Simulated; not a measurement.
The cost of calculations on C2H2ClNO

C2H2ClNO has 7 atoms, and is taken here as neutral and with spin multiplicity 1. A run at the CCSD(T)/def2-TZVPP level (194 basis functions) finished in 87 s, on 2 threads of an Arm Neoverse V1. Every run below took under five minutes.

Neighbour distances include: C–Cl 1.68 Å, C–O 1.35 to 1.47 Å, C–N 1.28 to 1.46 Å, C–C 1.82 Å. Single points, computed with an electronic-structure code. Each run used 2 threads of an Arm Neoverse V1.

Method      Basis                       Energy (hartree)  Correlation energy (hartree)  HOMO–LUMO gap (eV)  Dipole (D)  Wall time  Notes
BLYP-D4     def2-TZVPP (194 functions)  −667.58881        –                             5.69                –           2.3 s
revPBE-D4   def2-TZVPP (194 functions)  −667.51181        –                             5.73                –           2.2 s
B97M-V      def2-TZVPP (194 functions)  −667.48162        –                             6.35                –           10 s
r²SCAN-D4   def2-TZVPP (194 functions)  −667.49180        –                             6.18                1.52        5.5 s      also forces
HSE06-D4    def2-TZVPP (194 functions)  −667.23488        –                             7.32                –           3.4 s
PBE0-D4     def2-TZVPP (194 functions)  −667.25272        –                             8.11                –           3.1 s
r²SCANh-D4  def2-TZVPP (194 functions)  −667.47655        –                             7.07                –           6.0 s
B2PLYP      def2-TZVPP (194 functions)  −667.34392        –                             –                   –           6.0 s      9 frozen orbitals
MP2         def2-QZVPP (358 functions)  −666.76818        −1.00620                      –                   –           19 s       9 frozen orbitals
RPA@PBE     def2-TZVPP (194 functions)  −667.13502        −1.45384                      –                   –           5.0 s      9 frozen orbitals
CCSD(T)     def2-TZVPP (194 functions)  −666.74044        −1.00023                      –                   –           87 s       9 frozen orbitals

On like hardware and at like settings, B2PLYP/def2-TZVPP took about 2.6 times as long as BLYP-D4/def2-TZVPP, RPA@PBE/def2-TZVPP about 2.1 times and CCSD(T)/def2-TZVPP about 37 times. No ratio to BLYP-D4/def2-TZVPP is drawn for r²SCAN-D4/def2-TZVPP or MP2/def2-QZVPP, since the runs differ in settings.

The CCSD(T)/def2-TZVPP run was launched with:
    dft run in.yaml --threads 2 --pin off --events-out ev --progress --plain --max-ram 4352MiB

Times are wall-clock times, each measured once on a host shared with other jobs, which makes it rough. The program was a development build of December 2026, and later builds may differ in speed. Unless noted, its times include a search for a lower state from other starts. Results belong to these settings; their convergence is not shown here.
